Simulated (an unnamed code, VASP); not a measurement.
# What PBE and HSE06 cost for Ga4As3N

The system is a crystal of composition Ga4As3N. A run at the HSE06 level (8 atoms, 4×4×4 k mesh) finished in 2.8 min in the unnamed code, on 4 threads of an AMD EPYC 7B13 (Zen 3).

Cell: 8 atoms, space group P-43m, edges of 5.375 Å, angles of 90°, 19.41 Å³ per atom. Single points with forces and stress, computed with the unnamed code. Settings: no spin polarisation.

| Method | Basis | k mesh | Gap (eV) | Pressure (GPa) | Largest force (eV/Å) | Wall time | Hardware | Notes |
| --- | --- | --- | --- | --- | --- | --- | --- | --- |
| PBE | PAW, 420 eV | 6×6×6 | none | 3.3 | 0.046 | 13 s | 4 threads, AMD EPYC 7B13 (Zen 3) | also bands on a path |
| r²SCAN | PAW, 500 eV | 4×4×4 | none | 0.0 | 0.007 | 8.6 s | 2 threads, Arm Neoverse V2 |  |
| HSE06 | PAW, 420 eV | 4×4×4 | none | 0.3 | 0.070 | 2.8 min | 4 threads, AMD EPYC 7B13 (Zen 3) | also bands on a path |

No ratio to PBE is drawn for r²SCAN or HSE06, since the runs differ in hardware or settings.

Starting cell: 8 atoms, space group P-43m, edges of 5.447 Å, angles of 90°, 20.20 Å³ per atom. Relaxation of cell and atoms, run with VASP 6.6.1. Settings: plane waves to 600 eV with PAW (As, Ga_d, N); a 4×4×4 k mesh; no spin polarisation; r²SCAN. Result: relaxed volume 19.46 Å³/atom, no gap.

The HSE06 run was launched with `dft run input.yaml --threads 4 --pin off --max-ram 6451MiB --backend cpu --events-out ev --progress --plain --runs-dir out`.

Times are wall-clock times, each measured once on a host shared with other jobs, which makes it rough. The times of the unnamed code are those of a development build of December 2026. The results hold for the settings shown, and need not be converged.
